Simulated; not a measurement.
# The cost of calculations on BaS3

The system is a crystal of composition BaS3. A relaxation of cell and atoms at the r²SCAN+rVV10 level (8 atoms, 4×4×4 k mesh) finished in 54 s, on 4 threads of an Arm Neoverse N1. Every run below took under five minutes.

Starting cell: 8 atoms, space group R-3c, edges of 5.732 Å, angles of 81.2°, 22.78 Å³ per atom. Relaxation of cell and atoms, computed with an electronic-structure code. Further output: fields on a grid. Settings: plane waves to 500 eV with PAW; a 4×4×4 k mesh; no spin polarisation. r²SCAN+rVV10 took 54 s on 4 threads of an Arm Neoverse N1. Result: relaxed volume 23.87 Å³/atom, no gap.

Starting cell: 8 atoms, space group R-3c, edges of 6.615 Å, angles of 59.8°, 25.47 Å³ per atom. Relaxation of cell and atoms, run with an electronic-structure code. Settings: plane waves to 420 eV with PAW; a 4×4×4 k mesh; no spin polarisation. PBEsol took 87 s on 4 threads of an Arm Neoverse N1. Result: relaxed volume 22.78 Å³/atom, no gap.

The r²SCAN+rVV10 run was launched with `dft run input.yaml --threads 4 --pin off --max-ram 4608MiB --backend cpu --events-out ev --progress --plain --runs-dir out`.

Times are wall-clock times, each measured once on a host shared with other jobs, which makes it rough. The times of the program are those of a development build of December 2026. The results hold for the settings shown, and need not be converged.
